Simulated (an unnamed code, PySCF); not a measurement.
# SiH3Cl at 5 levels of theory: results, times and hardware

SiH3Cl has 5 atoms, and is taken here with a charge of −1 and with spin multiplicity 2. A run at the CCSD(T)/ma-def2-TZVP level (100 basis functions) needed 1.7 min in PySCF, on 1 thread of an Arm Neoverse V1.

Neighbour distances: Si–Cl 2.54 Å, Si–H 1.51 to 1.56 Å. Single points, computed with PySCF 2.14.0 (with in-house routines). Settings: ma-def2-TZVP (100 functions); unrestricted. Each one ran with 1 thread of an Arm Neoverse V1.

| Method | Energy (hartree) | Correlation energy (hartree) | Wall time | Notes |
| --- | --- | --- | --- | --- |
| HF | −750.20995 | – | 0.50 s | density fitting |
| ωB97X-D3(BJ) | −751.57803 | – | 2.2 s | density fitting |
| MP2 | −750.53041 | −0.32043 | 2.6 s | 10 frozen orbitals |
| CCSD(T) | −750.58654 | −0.37656 | 1.7 min | 10 frozen orbitals |

No ratio to HF is drawn for ωB97X-D3(BJ), MP2 or CCSD(T), because of different settings or a very short run. MP2 gives 85 % of the correlation energy of CCSD(T).

Another geometry was used too. Neighbour distances: Si–Cl 2.05 Å, Si–H 1.48 Å. Single point, run with the unnamed code. Settings: aug-pcseg-2 (169 functions); unrestricted PBE. Result: energy −751.21502 hartree.

Each time is the wall time of a single run on a shared host, where other jobs can slow it. Results belong to these settings; their convergence is not shown here.
